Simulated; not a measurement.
# Na26Ta27O81: results and run times by method

The system is a supercell of composition Na26Ta27O81 with a charge of −1 per cell. A run at the HSE06 level (134 atoms, 1×1×1 shifted k mesh) needed 2.0 min, on one NVIDIA H100 GPU and 4 threads of an AMD EPYC 7R13 (Zen 3). Every run below took under five minutes.

Cell: 134 atoms, edges of 11.835 Å, angles of 90°, 12.37 Å³ per atom. Single point with forces, populations and analysis of states, run with an electronic-structure code. Settings: plane waves to 420 eV with PAW; a 1×1×1 shifted k mesh; no spin polarisation; symmetry off. HSE06 took 2.0 min on one NVIDIA H100 GPU and 4 threads of an AMD EPYC 7R13 (Zen 3). Result: gap 4.28 eV, largest force 0.077 eV/Å.

Starting cell: 134 atoms, edges of 11.835 Å, angles of 90°, 12.37 Å³ per atom. Its atoms' positions may differ from those above. Relaxation of the atoms, run with an electronic-structure code. Further output: populations. Settings: plane waves to 420 eV with PAW; a 1×1×1 shifted k mesh; no spin polarisation; symmetry off. PBEsol took 19 s on one NVIDIA H100 GPU and 4 threads of an AMD EPYC 7R13 (Zen 3). Result: gap 2.80 eV.

The HSE06 run was launched with `dft run in.yaml --threads 4 --pin off --max-ram 61750MiB --runs-dir r --events-out ev --progress --plain --backend cuda --devices 0, --max-vram 37GiB`.

Times are wall-clock times, each measured once on a shared host, where other jobs can slow it. Other jobs may have used the GPU too. The program was a development build of December 2026, and later builds may differ in speed. Gaps lie between the cell's highest filled and lowest empty level on the k mesh. The results hold for the settings shown, and need not be converged.
